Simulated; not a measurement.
# The cost of calculations on CH6F2SiSn

CH6F2SiSn (SMILES FC[SiH2][SnH2][F]) has 11 atoms, and is taken here as neutral and with spin multiplicity 1. A run at the CCSD(T)/def2-TZVPP level (269 basis functions) finished in 4.7 s, on one NVIDIA H100 GPU and 2 threads of an AMD EPYC 7R13 (Zen 3). Every run below took under a minute.

Neighbour distances include: Sn–Si 2.57 Å, Sn–F 1.93 Å, Si–C 1.90 Å, C–F 1.39 Å. Single points, computed with an electronic-structure code. Settings: core potential.

| Method | Basis | Energy (hartree) | Correlation energy (hartree) | HOMO–LUMO gap (eV) | Dipole (D) | Wall time | Hardware | Notes |
| --- | --- | --- | --- | --- | --- | --- | --- | --- |
| PBE-D4 | def2-TZVPP (269 functions) | −744.92285 | – | 5.14 | 3.98 | 4.4 s | 2 threads, AMD EPYC 7R13 (Zen 3) | also forces |
| r²SCAN-D4 | def2-TZVPP (269 functions) | −745.26667 | – | 5.69 | 4.15 | 7.5 s | 2 threads, AMD EPYC 7R13 (Zen 3) | also forces |
| B3LYP-D4 | def2-TZVPP (269 functions) | −745.43371 | – | 6.68 | 4.27 | 9.0 s | 2 threads, AMD EPYC 7R13 (Zen 3) | also forces |
| PBE0-D4 | def2-TZVPP (269 functions) | −744.96680 | – | 7.10 | – | 6.0 s | 2 threads, AMD EPYC 7R13 (Zen 3) |  |
| ωB97M-V | def2-TZVPP (269 functions) | −745.16702 | – | 10.72 | 4.28 | 19 s | 2 threads, AMD EPYC 7R13 (Zen 3) | also forces |
| B2PLYP | def2-TZVPP (269 functions) | −744.84031 | – | – | – | 11 s | 2 threads, AMD EPYC 7R13 (Zen 3) | 12 frozen orbitals |
| MP2 | def2-QZVPP (503 functions) | −744.07573 | −1.40638 | – | – | 5.0 s | 1 × NVIDIA H100 + 2 threads, AMD EPYC 7R13 (Zen 3) | 12 frozen orbitals |
| CCSD(T) | def2-TZVPP (269 functions) | −743.84020 | −1.19336 | – | – | 4.7 s | 1 × NVIDIA H100 + 2 threads, AMD EPYC 7R13 (Zen 3) | 12 frozen orbitals |

With matching settings and hardware, r²SCAN-D4/def2-TZVPP took about 1.7 times as long as PBE-D4/def2-TZVPP, and ωB97M-V/def2-TZVPP about 4.2 times. No ratio to PBE-D4/def2-TZVPP is drawn for some of the others, since the runs differ in hardware or settings.

Neighbour distances at the start include: Sn–Si 2.59 Å, Sn–F 1.97 Å, Si–C 1.92 Å, C–F 1.40 Å. Geometry optimisation, computed with an electronic-structure code. Settings: def2-TZVP (216 functions); core potential. PBE0-D4 took 20 s on one NVIDIA H100 GPU and 2 threads of an AMD EPYC 7R13 (Zen 3). Result: energy −744.96528 hartree, dipole 4.26 D.

The CCSD(T)/def2-TZVPP run was launched with `dft run in.yaml --threads 2 --pin off --events-out ev --progress --plain --max-ram 22528MiB --backend cuda --devices 0, --max-vram 18GiB`.

Each time is the wall time of a single run on a shared host, where other jobs can slow it. Other jobs may have used the GPU too. The program was a development build of December 2026, and later builds may differ in speed. Unless noted, its times include a search for a lower state from other starts. The results hold for the settings shown, and need not be converged.
